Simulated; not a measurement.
# Timings for C5H8GeSi: HF and r²SCAN

C5H8GeSi (SMILES C#CC[SiH2][GeH2][C]#C) has 15 atoms, and is taken here as neutral and with spin multiplicity 1. A run at the r²SCAN-D4/def2-SVP level (160 basis functions) finished in 2.4 s, on 4 threads of an Arm Neoverse V1. Every run below took under ten seconds.

Neighbour distances include: Ge–Si 2.34 Å, Ge–C 1.90 Å, Si–C 1.91 Å, C–C 1.20 to 1.44 Å. Single points, run with an electronic-structure code. Each run used 4 threads of an Arm Neoverse V1.
- r²SCAN-D4 (def2-SVP, 160 functions; no search from other starts): 2.4 s; energy −2561.05018 hartree
- HF (STO-3G, 60 functions): 0.30 s; energy −2528.92849 hartree

No cost ratio is given, since the runs differ in settings.

The r²SCAN-D4/def2-SVP run was launched with `dft run input.yaml --threads 4 --pin off --max-ram 7830MiB --events-out events.jsonl --progress --plain --runs-dir runs`.

Times are wall-clock times, each measured once on a host shared with other jobs, which makes it rough. The times of the program are those of a development build of December 2026. Unless noted, its times include a search for a lower state from other starts. Results belong to these settings; their convergence is not shown here.
